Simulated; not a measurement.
CH8BNO: results and run times by method

CH8BNO has 12 atoms, and is taken here as neutral and with spin multiplicity 1. A run at the CCSD(T)/def2-TZVPP level (236 basis functions) took 90 s, on 4 threads of an Arm Neoverse V2. Every run below took under five minutes.

Neighbour distances include: C–N 1.45 Å, B–N 1.39 Å, O–H 0.96 Å, N–H 1.01 Å. No bond of normal length joins CH6BN and H2O, which come within 2.23 Å. The geometry need not be a minimum. Single points, run with an electronic-structure code. Hardware for each run: 4 threads of an Arm Neoverse V2.

Method     Basis                       Energy (hartree)  Correlation energy (hartree)  HOMO–LUMO gap (eV)  Wall time  Notes
BLYP-D4    def2-TZVPP (236 functions)  −197.79263        –                             –                   1.4 s
PBE-D4     def2-TZVPP (236 functions)  −197.60323        –                             –                   1.4 s
B97M-V     def2-TZVPP (236 functions)  −197.82885        –                             –                   6.5 s
r²SCAN-D4  def2-TZVPP (236 functions)  −197.73913        –                             –                   2.7 s
HF         STO-3G (28 functions)       −194.00532        –                             –                   0.10 s
B3LYP-D4   def2-TZVPP (236 functions)  −197.88229        –                             –                   1.6 s
PBE0-D4    def2-TZVPP (236 functions)  −197.62355        –                             8.03                1.7 s
ωB97M-V    def2-TZVPP (236 functions)  −197.75831        –                             –                   5.5 s
B2PLYP     def2-TZVPP (236 functions)  −197.69445        –                             –                   3.4 s      4 frozen orbitals
MP2        def2-QZVPP (468 functions)  −197.46038        −0.81876                      –                   17 s       4 frozen orbitals
RPA@PBE    def2-TZVPP (236 functions)  −197.85529        −1.26266                      –                   4.1 s      4 frozen orbitals
CCSD(T)    def2-TZVPP (236 functions)  −197.46299        −0.83149                      –                   90 s       4 frozen orbitals

At the same numerical settings on the same kind of machine, B2PLYP/def2-TZVPP took about 2.4 times as long as PBE-D4/def2-TZVPP, RPA@PBE/def2-TZVPP about 2.9 times and CCSD(T)/def2-TZVPP about 64 times. No ratio to PBE-D4/def2-TZVPP is drawn for MP2/def2-QZVPP, since the runs differ in settings.

The CCSD(T)/def2-TZVPP run was launched with:
    dft run in.yaml --threads 4 --pin off --events-out ev --progress --plain --max-ram 9574MiB

Times are wall-clock times, each measured once on a shared host, where other jobs can slow it. The times of the program are those of a development build of December 2026. Unless noted, its times include a search for a lower state from other starts. The results hold for the settings shown, and need not be converged.
